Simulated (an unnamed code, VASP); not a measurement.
# LiGaH4 at 2 levels of theory: results, times and hardware

The system is a crystal of composition LiGaH4. A relaxation of cell and atoms at the r²SCAN+rVV10 level (6 atoms, 8×8×8 k mesh) needed 98 s in the unnamed code, on 2 threads of an AMD EPYC 7R43 (Zen 3).

Starting cell: 6 atoms, space group R-3m, edges of 4.874 Å, angles of 42.3°, 7.92 Å³ per atom. Relaxation of cell and atoms, run with the unnamed code. Further output: fields on a grid. Settings: plane waves to 500 eV with PAW; an 8×8×8 k mesh; no spin polarisation. r²SCAN+rVV10 took 98 s on 2 threads of an AMD EPYC 7R43 (Zen 3). Result: relaxed volume 7.93 Å³/atom, no gap.

The cell is the same as at the start above. Single point with forces and stress, run with VASP 6.6.1. Settings: plane waves to 750 eV with PAW (Ga_d, H, Li_sv); a 6×6×6 k mesh; no spin polarisation; PBEsol. Result: no gap, pressure −0.1 GPa, largest force 0.018 eV/Å.

The r²SCAN+rVV10 run was launched with `dft run input.yaml --threads 2 --pin off --max-ram 2211MiB --backend cpu --events-out ev --progress --plain --runs-dir out`.

Each time is the wall time of a single run on a shared host, where other jobs can slow it. The times of the unnamed code are those of a development build of December 2026. The results hold for the settings shown, and need not be converged.
